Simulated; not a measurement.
# The cost of calculations on MgF2

The system is a crystal of composition MgF2. A run at the HSE06 level (3 atoms, 6×6×6 k mesh) took 12 min, on 1 thread of an Intel Xeon at 2.5 GHz (Skylake/Cascade Lake).

Cell: 3 atoms, space group R-3m, edges of 5.079 Å, angles of 35.8°, 13.33 Å³ per atom. Single points, computed with an electronic-structure code. Settings: plane waves to 420 eV with PAW; no spin polarisation. Each run used 1 thread of an Intel Xeon at 2.5 GHz (Skylake/Cascade Lake).
- PBE (12×12×12 mesh; started from an earlier run; also analysis of states): 11 s; gap 6.83 eV
- PBEsol (12×12×12 mesh; also forces, stress, bands on a path, DOS, Bader charges, populations and fields on a grid): 95 s; gap 6.74 eV, pressure −2.4 GPa, largest force 0.176 eV/Å
- HSE06 (6×6×6 mesh; also forces, stress, bands on a path, DOS, populations and fields on a grid): 12 min; gap 9.05 eV, pressure −3.0 GPa, largest force 0.279 eV/Å

No ratio to PBE is drawn for HSE06, since the runs differ in settings.

The HSE06 run was launched with `dft run input.yaml --threads 1 --pin off --max-ram 2560MiB --backend cpu --events-out ev --progress --plain --runs-dir out`.

Times are wall-clock times, each measured once on a shared host, where other jobs can slow it. The times of the program are those of a development build of December 2026. Gaps are read on the k mesh, which can miss the band edges. Results belong to these settings; their convergence is not shown here.
